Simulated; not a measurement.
# C12H9NO2Te at 2 levels of theory: results, times and hardware

C12H9NO2Te (SMILES Oc1ccc2c(c1)[Te]c1cc(O)ccc1N2) has 25 atoms, and is taken here as neutral and with spin multiplicity 1. A run at the r²SCAN-D4/def2-SVP level (281 basis functions) took 6.0 s, on 8 threads of an Intel Xeon Platinum 8259CL (Cascade Lake).

Neighbour distances include: C–Te 2.12 Å, C–O 1.36 Å, C–N 1.39 Å, C–C 1.38 to 1.39 Å. Single points, run with an electronic-structure code. Each run used 8 threads of an Intel Xeon Platinum 8259CL (Cascade Lake).
- r²SCAN-D4 (def2-SVP, 281 functions; no search from other starts; core potential): 6.0 s; energy −935.16661 hartree, HOMO–LUMO gap 2.80 eV
- HF (STO-3G, 111 functions): 2.0 s; energy −7202.63522 hartree

No cost ratio is given, since the runs differ in settings.

The r²SCAN-D4/def2-SVP run was launched with `dft run input.yaml --threads 8 --pin off --max-ram 13920MiB --events-out events.jsonl --progress --plain --runs-dir runs`.

Times are wall-clock times, each measured once on a host shared with other jobs, which makes it rough. The times of the program are those of a development build of December 2026. Unless noted, its times include a search for a lower state from other starts. Results belong to these settings; their convergence is not shown here.
